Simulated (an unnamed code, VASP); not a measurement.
Timings for KPH2O4: PBE and r²SCAN

The system is a periodic cell of composition KPH2O4. A run at the r²SCAN level (32 atoms, 4×4×4 k mesh) needed 3.3 min in the unnamed code, on 1 thread of an Arm Neoverse V2.

Cell: 32 atoms, space group I-4, edges of 8.269 Å, angles of 113°, 113° and 102.6°, 13.46 Å³ per atom. Single points with forces, stress, populations and field gradients, run with the unnamed code. Settings: a 4×4×4 k mesh; no spin polarisation. Each one ran with 1 thread of an Arm Neoverse V2.

Method  Basis        Gap (eV)  Pressure (GPa)  Largest force (eV/Å)  Wall time
PBE     PAW, 420 eV  5.35      0.6             0.181                 97 s
r²SCAN  PAW, 500 eV  5.93      −3.1            0.655                 3.3 min

No cost ratio is given, since the runs differ in settings.

The cell is the same as above. Single point with forces, stress and field gradients, computed with VASP 6.6.1. Settings: plane waves to 580 eV with PAW (H, K_sv, O, P); a 4×4×4 k mesh; no spin polarisation. Result: gap 5.92 eV, pressure −3.6 GPa, largest force 0.758 eV/Å.

The forces show that the atoms are well away from equilibrium.

The r²SCAN (unnamed code) run was launched with:
    dft run input.yaml --threads 1 --pin off --max-ram 2560MiB --backend cpu --events-out ev --progress --plain --runs-dir out

Times are wall-clock times, each measured once on a host shared with other jobs, which makes it rough. The times of the unnamed code are those of a development build of December 2026. Gaps are read on the k mesh, which can miss the band edges. The results hold for the settings shown, and need not be converged.
